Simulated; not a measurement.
What LDA and CCSD(T) cost for ZrTe2

ZrTe2 has 3 atoms, and is taken here with a charge of +1 and with spin multiplicity 2. A run at the CCSD(T)/def2-TZVP level (140 basis functions) finished in 38 s, on 4 threads of an Arm Neoverse V1, building on an earlier run.

Neighbour distances: Te–Te 2.77 Å, Zr–Te 2.66 Å. Single points, run with an electronic-structure code. Settings: def2-TZVP (140 functions); unrestricted; no search from other starts; core potential; started from an earlier run. Each run used 4 threads of an Arm Neoverse V1.

Method     Energy (hartree)  Correlation energy (hartree)  Wall time  Notes
LDA        −582.01791        –                             1.6 s
revPBE-D4  −583.04178        –                             3.1 s
B97M-V     −582.87653        –                             13 s
r²SCAN-D4  −583.12939        –                             9.5 s
BHLYP-D4   −582.69119        –                             13 s
PBE0-D4    −582.90889        –                             6.5 s
ωB97X-V    −582.80513        –                             38 s
RPA@PBE    −581.83673        −1.53669                      6.0 s      8 frozen orbitals
CCSD(T)    −581.51323        −1.15822                      38 s       8 frozen orbitals

No ratio to LDA is drawn for the higher levels, because of different settings or a start from an earlier run.

The CCSD(T) run was launched with:
    dft run in.yaml --threads 4 --pin off --events-out ev --progress --plain --max-ram 3916MiB

Times are wall-clock times, each measured once on a shared host, where other jobs can slow it. The program was a development build of December 2026, and later builds may differ in speed. Results belong to these settings; their convergence is not shown here.
